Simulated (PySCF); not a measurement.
# What KT3 and PBE0 cost for C6H11N

C6H11N (SMILES C=CCC1CCN1) has 18 atoms, and is taken here as neutral and with spin multiplicity 1. A TDDFT calculation at the PBE0/def2-SVPD level (228 basis functions) needed 41 s in PySCF, on 1 thread of an Arm Neoverse V2.

Neighbour distances: C–N 1.47 Å, C–C 1.32 to 1.54 Å, N–H 1.01 Å, C–H 1.08 to 1.10 Å. TDDFT calculations with polarisability and fields on a grid, run with PySCF 2.14.0 (with in-house routines). Settings: def2-SVPD (228 functions); density fitting.
- KT3 (6 singlets): 61 s on 1 thread of an Intel Xeon Platinum 8375C (Ice Lake); lowest singlet excitation 4.26 eV, HOMO–LUMO gap 4.20 eV
- PBE0 (6 singlets and 2 triplets): 41 s on 1 thread of an Arm Neoverse V2; lowest singlet excitation 5.29 eV, HOMO–LUMO gap 6.38 eV

No cost ratio is given, since the runs differ in hardware and settings.

Each time is the wall time of a single run on a host shared with other jobs, which makes it rough. Results belong to these settings; their convergence is not shown here.
